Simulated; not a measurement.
The cost of calculations on Si3H6O

Si3H6O has 10 atoms, and is taken here as neutral and with spin multiplicity 1. A run at the CCSD(T)/def2-TZVPP level (241 basis functions) finished in 7.4 min, on 2 threads of an Arm Neoverse V1.

Neighbour distances: Si–Si 2.36 to 2.72 Å, Si–O 1.67 Å, Si–H 1.49 Å. Single points, run with an electronic-structure code. Hardware for each run: 2 threads of an Arm Neoverse V1.

Method      Basis                       Energy (hartree)  Correlation energy (hartree)  HOMO–LUMO gap (eV)  Dipole (D)  Wall time  Notes
BLYP-D4     def2-TZVPP (241 functions)  −947.41589        –                             4.71                –           3.7 s
revPBE-D4   def2-TZVPP (241 functions)  −947.24303        –                             4.73                –           3.3 s
B97M-V      def2-TZVPP (241 functions)  −947.18762        –                             5.09                –           15 s
r²SCAN-D4   def2-TZVPP (241 functions)  −947.31410        –                             5.19                1.00        8.5 s      also forces
HSE06-D4    def2-TZVPP (241 functions)  −946.96298        –                             5.74                –           6.0 s
PBE0-D4     def2-TZVPP (241 functions)  −946.98707        –                             6.50                –           5.5 s
r²SCANh-D4  def2-TZVPP (241 functions)  −947.30504        –                             5.84                –           9.0 s
B2PLYP      def2-TZVPP (241 functions)  −947.01312        –                             –                   –           9.0 s      16 frozen orbitals
MP2         def2-QZVPP (447 functions)  −945.95624        −0.64367                      –                   –           30 s       16 frozen orbitals
RPA@PBE     def2-TZVPP (241 functions)  −946.28591        −1.06956                      –                   –           8.0 s      16 frozen orbitals
CCSD(T)     def2-TZVPP (241 functions)  −945.95626        −0.67453                      –                   –           7.4 min    16 frozen orbitals

At the same numerical settings on the same kind of machine, B2PLYP/def2-TZVPP took about 2.4 times as long as BLYP-D4/def2-TZVPP, RPA@PBE/def2-TZVPP about 2.2 times and CCSD(T)/def2-TZVPP about 120 times. No ratio to BLYP-D4/def2-TZVPP is drawn for r²SCAN-D4/def2-TZVPP or MP2/def2-QZVPP, since the runs differ in settings.

The CCSD(T)/def2-TZVPP run was launched with:
    dft run in.yaml --threads 2 --pin off --events-out ev --progress --plain --max-ram 4352MiB

Times are wall-clock times, each measured once on a host shared with other jobs, which makes it rough. The times of the program are those of a development build of December 2026. Unless noted, its times include a search for a lower state from other starts. The results hold for the settings shown, and need not be converged.
